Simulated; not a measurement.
# What PBE and PBE0 cost for Tl2Cl

Tl2Cl has 3 atoms, and is taken here as neutral and with spin multiplicity 2. A run at the PBE0-D4/def2-TZVP level (137 basis functions) finished in 3.7 s, on 4 threads of an Intel Xeon 6975P-C (Granite Rapids), building on an earlier run. Every run below took under a minute.

Neighbour distances: Tl–Cl 2.72 Å. Single points, computed with an electronic-structure code. Settings: def2-TZVP (137 functions); unrestricted; no search from other starts; core potential; started from an earlier run. Hardware for each run: 4 threads of an Intel Xeon 6975P-C (Granite Rapids).
- PBE-D4: 2.8 s; energy −805.21933 hartree
- r²SCAN-D4: 16 s; energy −805.45652 hartree
- PBE0-D4: 3.7 s; energy −805.17190 hartree

No ratio to PBE-D4 is drawn for r²SCAN-D4 or PBE0-D4, because of a start from an earlier run.

The PBE0-D4 run was launched with `dft run in.yaml --threads 4 --pin off --events-out ev --progress --plain --max-ram 3916MiB`.

Each time is the wall time of a single run on a host shared with other jobs, which makes it rough. The times of the program are those of a development build of December 2026. Results belong to these settings; their convergence is not shown here.
